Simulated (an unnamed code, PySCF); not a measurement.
# C4H9NOSi: results and run times by method

C4H9NOSi (SMILES O[SiH2]N=CC1CC1) has 16 atoms, and is taken here as neutral and with spin multiplicity 1.

Neighbour distances include: Si–O 1.63 Å, Si–N 1.72 Å, C–N 1.25 Å, C–C 1.46 to 1.51 Å. Single points, run with the unnamed code. Each one ran with 4 threads of an Arm Neoverse V1.
- r²SCAN-D4 (def2-SVP, 147 functions; no search from other starts): 2.0 s; energy −576.82071 hartree
- HF (STO-3G, 48 functions): 0.18 s; energy −568.00234 hartree

No ratio is drawn from the two times, since the runs differ in settings.

Neighbour distances include: Si–O 1.63 Å, Si–N 1.72 Å, C–N 1.25 Å, C–C 1.46 to 1.51 Å. TDDFT calculation with polarisability, run with PySCF 2.14.0 (with in-house routines). Settings: def2-SVPD (219 functions); density fitting; PBE0 (6 singlets and 2 triplets). Result: lowest singlet excitation 4.34 eV, HOMO–LUMO gap 6.31 eV.

The r²SCAN-D4/def2-SVP run was launched with `dft run input.yaml --threads 4 --pin off --max-ram 7830MiB --events-out events.jsonl --progress --plain --runs-dir runs`.

Times are wall-clock times, each measured once on a shared host, where other jobs can slow it. The times of the unnamed code are those of a development build of December 2026. Unless noted, its times include a search for a lower state from other starts. The results hold for the settings shown, and need not be converged.
